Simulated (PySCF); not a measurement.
# What revPBE and TPSS cost for YNH3

YNH3 has 5 atoms, and is taken here with a charge of +3 and with spin multiplicity 1. A run at the TPSS level (60 basis functions) finished in 3.6 s in PySCF, on 2 threads of an Arm Neoverse N1, building on an earlier run. Every run below took under ten seconds.

Neighbour distances: Y–N 2.27 Å, N–H 1.05 Å. Single points with forces, run with PySCF 2.14.0. Settings: Y def2-SVP with ECP28, N def2-SVP, H def2-SVP (60 functions); density fitting; started from an earlier run. Hardware for each run: 2 threads of an Arm Neoverse N1.

| Method | Energy (hartree) | HOMO–LUMO gap (eV) | Wall time |
| --- | --- | --- | --- |
| revPBE | −93.51316 | 4.87 | 2.4 s |
| TPSS | −93.50606 | 5.13 | 3.6 s |

No ratio is drawn from the two times, because of a start from an earlier run.

The TPSS run was launched with `OMP_NUM_THREADS=2 python run.py`.

Each time is the wall time of a single run on a host shared with other jobs, which makes it rough. The results hold for the settings shown, and need not be converged.
